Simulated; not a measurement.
Timings for Sc2OsCo: PBE and r²SCAN

The system is a crystal of composition Sc2OsCo. A relaxation of cell and atoms at the r²SCAN level (4 atoms, 12×12×12 k mesh) finished in 55 s, on 1 thread of an Intel Xeon Platinum 8488C (Sapphire Rapids).

Starting cell: 4 atoms, space group Fm-3m, edges of 4.477 Å, angles of 60°, 15.86 Å³ per atom. Relaxations of cell and atoms, run with an electronic-structure code. Settings: a 12×12×12 k mesh; no spin polarisation.

Method  Basis        Relaxed volume (Å³/atom)  Gap (eV)  Wall time  Hardware
PBE     PAW, 420 eV  16.02                     none      31 s       1 thread, Arm Neoverse V2
r²SCAN  PAW, 500 eV  15.77                     none      55 s       1 thread, Intel Xeon Platinum 8488C (Sapphire Rapids)

No ratio is drawn from the two times, since the runs differ in hardware and settings.

The r²SCAN run was launched with:
    dft run input.yaml --threads 1 --pin off --max-ram 2560MiB --backend cpu --events-out ev --progress --plain --runs-dir out

Each time is the wall time of a single run on a shared host, where other jobs can slow it. The times of the program are those of a development build of December 2026. The results hold for the settings shown, and need not be converged.
